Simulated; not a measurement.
# Timings for Sr7BeTi8O24: PBE, HSE06 and more

The system is a supercell of composition Sr7BeTi8O24. A run at the HSE06 level (40 atoms, 1×1×1 k mesh) needed 15 s, on one NVIDIA H100 GPU and 2 threads of an AMD EPYC 7R13 (Zen 3). Every run below took under a minute.

Cell: 40 atoms, edges of 7.783 Å, angles of 90°, 11.79 Å³ per atom. Single points with forces, populations and analysis of states, computed with an electronic-structure code. Settings: no spin polarisation.

| Method | Basis | k mesh | Gap (eV) | Largest force (eV/Å) | Wall time | Hardware | Notes |
| --- | --- | --- | --- | --- | --- | --- | --- |
| PBE | PAW, 420 eV | 1×1×1 shifted | 2.92 | 0.137 | 19 s | 2 threads, AMD EPYC 7R13 (Zen 3) | symmetry off |
| r²SCAN | PAW, 500 eV | 1×1×1 shifted | 3.28 | 0.174 | 35 s | 2 threads, AMD EPYC 7R13 (Zen 3) | symmetry off |
| HSE06 | PAW, 420 eV | 1×1×1 | 3.56 | 2.426 | 15 s | 1 × NVIDIA H100 + 2 threads, AMD EPYC 7R13 (Zen 3) |  |

No ratio to PBE is drawn for r²SCAN or HSE06, since the runs differ in hardware or settings.

The HSE06 run was launched with `dft run in.yaml --threads 2 --pin off --max-ram 20900MiB --runs-dir r --events-out ev --progress --plain --backend cuda --devices 0, --max-vram 18GiB`.

Each time is the wall time of a single run on a shared host, where other jobs can slow it. Other jobs may have used the GPU too. The program was a development build of December 2026, and later builds may differ in speed. Gaps lie between the cell's highest filled and lowest empty level on the k mesh. The 1×1×1 mesh is coarse, and a denser one would cost more. The results hold for the settings shown, and need not be converged.
